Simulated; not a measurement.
How long does CCSD(T) take for Cu2Sn3?

Cu2Sn3 has 5 atoms, and is taken here with a charge of +1 and with spin multiplicity 2. A run at the CCSD(T)/def2-SVP level (140 basis functions) needed 2.9 min, on 4 threads of an Arm Neoverse V2, building on an earlier run. Every run below took under five minutes.

Neighbour distances: Sn–Sn 2.89 Å, Cu–Sn 2.64 to 2.73 Å, Cu–Cu 2.75 Å. Single points, computed with an electronic-structure code. Settings: unrestricted; no search from other starts; core potential; started from an earlier run. Each one ran with 4 threads of an Arm Neoverse V2.

Method     Basis                      Energy (hartree)  Correlation energy (hartree)  Wall time  Notes
PBE-D4     def2-TZVP (240 functions)  −3923.40200       –                             8.5 s      also forces
revPBE-D4  def2-TZVP (240 functions)  −3923.83504       –                             9.0 s
r²SCAN-D4  def2-TZVP (240 functions)  −3924.07903       –                             67 s
HF         def2-TZVP (240 functions)  −3917.78468       –                             29 s
PBE0-D4    def2-TZVP (240 functions)  −3923.38793       –                             24 s
B2PLYP     def2-TZVP (240 functions)  −3922.62421       –                             72 s       30 frozen orbitals
MP2        def2-TZVP (240 functions)  −3919.55530       −1.77062                      32 s       30 frozen orbitals
CCSD(T)    def2-SVP (140 functions)   −3918.23035       −0.91710                      2.9 min    30 frozen orbitals

No ratio to PBE-D4/def2-TZVP is drawn for the higher levels, since the runs differ in settings. ⟨S²⟩ of the unrestricted determinant reaches 2.00, against 0.75 for a pure spin state. The T1 diagnostic reaches 0.054, so coupled cluster is less dependable here than usual.

The CCSD(T)/def2-SVP run was launched with:
    dft run in.yaml --threads 4 --pin off --events-out ev --progress --plain --max-ram 4787MiB

Each time is the wall time of a single run on a shared host, where other jobs can slow it. The times of the program are those of a development build of December 2026. Results belong to these settings; their convergence is not shown here.
